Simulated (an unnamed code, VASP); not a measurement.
SrGe2H2 at 2 levels of theory: results, times and hardware

The system is a crystal of composition SrGe2H2. A run at the r²SCAN level (5 atoms, 9×9×7 k mesh) finished in 13 min in VASP, with 1 MPI rank on an Intel Xeon.

Cell: 5 atoms, space group P-3m1, edges of 4.405, 4.405 and 4.712 Å, angles of 90°, 90° and 60°, 15.84 Å³ per atom. Single points with forces and stress, run with VASP 6.6.1. Settings: no spin polarisation.

Method  Basis                         k mesh  Gap (eV)  Pressure (GPa)  Largest force (eV/Å)  Wall time  Hardware                                               Notes
RPBE    PAW (Ge_d, H, Sr_sv), 520 eV  5×5×4   none      6.6             1.245                 2.9 min    1 MPI rank, Intel Xeon Platinum 8259CL (Cascade Lake)  also fields on a grid
r²SCAN  PAW (Ge_d, H, Sr_sv), 550 eV  9×9×7   none      3.6             1.373                 13 min     1 MPI rank, Intel Xeon

No cost ratio is given, since the runs differ in hardware and settings. The forces show that the atoms are well away from equilibrium. The time of r²SCAN includes a first step with PBE, which took 3.8 min.

The starting cell is the same as above. Relaxation of cell and atoms, run with the unnamed code. Further output: DOS, Bader charges, populations and fields on a grid. Settings: plane waves to 500 eV with PAW; a 7×7×6 k mesh; no spin polarisation; started from an earlier run. r²SCAN result: relaxed volume 16.84 Å³/atom, no gap.

Each step of the r²SCAN (VASP) run was launched with:
    mpirun -np 1 vasp_std > vasp.out

Each time is the wall time of a single run on a shared host, where other jobs can slow it. The unnamed code was a development build of December 2026. The results hold for the settings shown, and need not be converged.
